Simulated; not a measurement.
# How long does RPA@PBE take for TiAl2?

TiAl2 has 3 atoms, and is taken here as neutral and with spin multiplicity 1. A run at the RPA@PBE/def2-TZVP level (119 basis functions) finished in 4.9 s, on 4 threads of an Arm Neoverse V1, building on an earlier run. Every run below took under ten seconds.

Neighbour distances: Ti–Al 2.50 Å, Al–Al 2.49 Å. Single points, run with an electronic-structure code. Settings: def2-TZVP (119 functions); no search from other starts; started from an earlier run. Hardware for each run: 4 threads of an Arm Neoverse V1.

| Method | Energy (hartree) | Correlation energy (hartree) | HOMO–LUMO gap (eV) | Wall time | Notes |
| --- | --- | --- | --- | --- | --- |
| BLYP-D4 | −1334.25718 | – | 0.36 | 1.2 s |  |
| PBE-D4 | −1333.72636 | – | 0.29 | 1.2 s |  |
| r²SCAN-D4 | −1334.10448 | – | 0.75 | 3.1 s |  |
| BHLYP-D4 | −1334.13519 | – | 4.03 | 4.6 s |  |
| HSE06-D4 | −1333.74113 | – | 1.84 | 1.8 s |  |
| r²SCAN0-D4 | −1334.05050 | – | 2.77 | 8.5 s |  |
| PBE-QIDH | −1333.42824 | – | – | 8.0 s | 15 frozen orbitals; also forces |
| MP2 | −1332.54169 | −0.46863 | – | 4.8 s | 15 frozen orbitals |
| RPA@PBE | −1332.84790 | −0.85958 | – | 4.9 s | 15 frozen orbitals |

No ratio to PBE-D4 is drawn for the higher levels, because of different settings or a start from an earlier run.

The RPA@PBE run was launched with `dft run in.yaml --threads 4 --pin off --events-out ev --progress --plain --max-ram 3916MiB`.

Times are wall-clock times, each measured once on a shared host, where other jobs can slow it. The program was a development build of December 2026, and later builds may differ in speed. Results belong to these settings; their convergence is not shown here.
